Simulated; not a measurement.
# How long does CCSD(T) take for C4H4Cl2?

C4H4Cl2 (SMILES ClC=C1CC1Cl) has 10 atoms, and is taken here as neutral and with spin multiplicity 1. A run at the CCSD(T)/def2-SVP level (112 basis functions) took 12 s, on 2 threads of an Intel Xeon at 2.7 GHz. Every run below took under a minute.

Neighbour distances: C–Cl 1.74 to 1.78 Å, C–C 1.32 to 1.53 Å, C–H 1.09 to 1.10 Å. Single points, computed with an electronic-structure code. Each one ran with 2 threads of an Intel Xeon at 2.7 GHz.

| Method | Basis | Energy (hartree) | Correlation energy (hartree) | Wall time | Notes |
| --- | --- | --- | --- | --- | --- |
| MP2 | def2-TZVPP (264 functions) | −1073.81903 | −1.02045 | 8.4 s | 14 frozen orbitals |
| CCSD(T) | def2-SVP (112 functions) | −1073.19258 | −0.88176 | 12 s | 14 frozen orbitals |

No cost ratio is given, since the runs differ in settings.

Another geometry was used too. Neighbour distances: C–Cl 1.73 to 1.76 Å, C–C 1.31 to 1.51 Å, C–H 1.08 Å. Single point, computed with an electronic-structure code. Settings: def2-SVP (112 functions); no search from other starts. r²SCAN-D4 took 1.8 s on 2 threads of an Intel Xeon at 2.7 GHz. Result: energy −1074.60594 hartree.

The CCSD(T)/def2-SVP run was launched with `dft run input.yaml --threads 2 --pin off --max-ram 4350MiB --events-out events.jsonl --progress --plain --runs-dir runs`.

Each time is the wall time of a single run on a shared host, where other jobs can slow it. The program was a development build of December 2026, and later builds may differ in speed. Unless noted, its times include a search for a lower state from other starts. The results hold for the settings shown, and need not be converged.
